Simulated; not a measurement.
# How long does PBE0 take for AgGe2?

AgGe2 has 3 atoms, and is taken here with a charge of +1 and with spin multiplicity 3, which need not be its ground state. A run at the PBE0-D4/def2-TZVP level (136 basis functions) needed 3.4 s, on 4 threads of an Arm Neoverse V2. Every run below took under ten seconds.

Neighbour distances: Ag–Ge 2.56 Å, Ge–Ge 2.31 Å. Single points, run with an electronic-structure code. Settings: def2-TZVP (136 functions); unrestricted; no search from other starts; core potential. Each one ran with 4 threads of an Arm Neoverse V2.
- PBE-D4 (started from an earlier run): 2.5 s; energy −4300.13756 hartree
- r²SCAN-D4 (started from an earlier run): 6.0 s; energy −4300.76857 hartree
- PBE0-D4: 3.4 s; energy −4300.21189 hartree

No ratio to PBE-D4 is drawn for r²SCAN-D4 or PBE0-D4, because of different settings or a start from an earlier run.

The PBE0-D4 run was launched with `dft run in.yaml --threads 4 --pin off --events-out ev --progress --plain --max-ram 3916MiB`.

Times are wall-clock times, each measured once on a host shared with other jobs, which makes it rough. The program was a development build of December 2026, and later builds may differ in speed. The results hold for the settings shown, and need not be converged.
